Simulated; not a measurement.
# How long does CCSD(T) take for C2H7NOSi?

C2H7NOSi (SMILES C[SiH2]C(=N)O) has 12 atoms, and is taken here as neutral and with spin multiplicity 1. A run at the CCSD(T)/def2-TZVPP level (264 basis functions) needed 3.1 min, on 4 threads of an Arm Neoverse V2. Every run below took under five minutes.

Neighbour distances include: Si–C 1.86 to 1.90 Å, C–O 1.35 Å, C–N 1.27 Å, Si–H 1.49 Å. Single points, computed with an electronic-structure code. Each run used 4 threads of an Arm Neoverse V2.

| Method | Basis | Energy (hartree) | Correlation energy (hartree) | HOMO–LUMO gap (eV) | Dipole (D) | Wall time | Notes |
| --- | --- | --- | --- | --- | --- | --- | --- |
| LDA | def2-TZVPP (264 functions) | −497.09617 | – | 4.87 | – | 1.3 s |  |
| BLYP-D4 | def2-TZVPP (264 functions) | −499.94033 | – | 5.00 | – | 2.0 s |  |
| B97M-V | def2-TZVPP (264 functions) | −499.88811 | – | 5.60 | – | 8.5 s |  |
| r²SCAN-D4 | def2-TZVPP (264 functions) | −499.85330 | – | 5.45 | 1.50 | 4.7 s | also forces |
| HSE06-D4 | def2-TZVPP (264 functions) | −499.61829 | – | 6.61 | – | 3.2 s |  |
| PBE0-D4 | def2-TZVPP (264 functions) | −499.63637 | – | 7.40 | – | 2.8 s |  |
| ωB97X-V | def2-TZVPP (264 functions) | −499.88138 | – | 12.04 | – | 7.5 s |  |
| B2PLYP | def2-TZVPP (264 functions) | −499.70720 | – | – | – | 6.0 s | 9 frozen orbitals |
| MP2 | def2-QZVPP (508 functions) | −499.14223 | −0.96638 | – | – | 27 s | 9 frozen orbitals |
| RPA@PBE | def2-TZVPP (264 functions) | −499.57586 | −1.48076 | – | – | 6.0 s | 9 frozen orbitals |
| CCSD(T) | def2-TZVPP (264 functions) | −499.13806 | −0.98097 | – | – | 3.1 min | 9 frozen orbitals |

At the same numerical settings on the same kind of machine, B2PLYP/def2-TZVPP took about 4.6 times as long as LDA/def2-TZVPP, RPA@PBE/def2-TZVPP about 4.6 times and CCSD(T)/def2-TZVPP about 140 times. No ratio to LDA/def2-TZVPP is drawn for r²SCAN-D4/def2-TZVPP or MP2/def2-QZVPP, since the runs differ in settings.

The CCSD(T)/def2-TZVPP run was launched with `dft run in.yaml --threads 4 --pin off --events-out ev --progress --plain --max-ram 10444MiB`.

Each time is the wall time of a single run on a host shared with other jobs, which makes it rough. The times of the program are those of a development build of December 2026. Unless noted, its times include a search for a lower state from other starts. The results hold for the settings shown, and need not be converged.
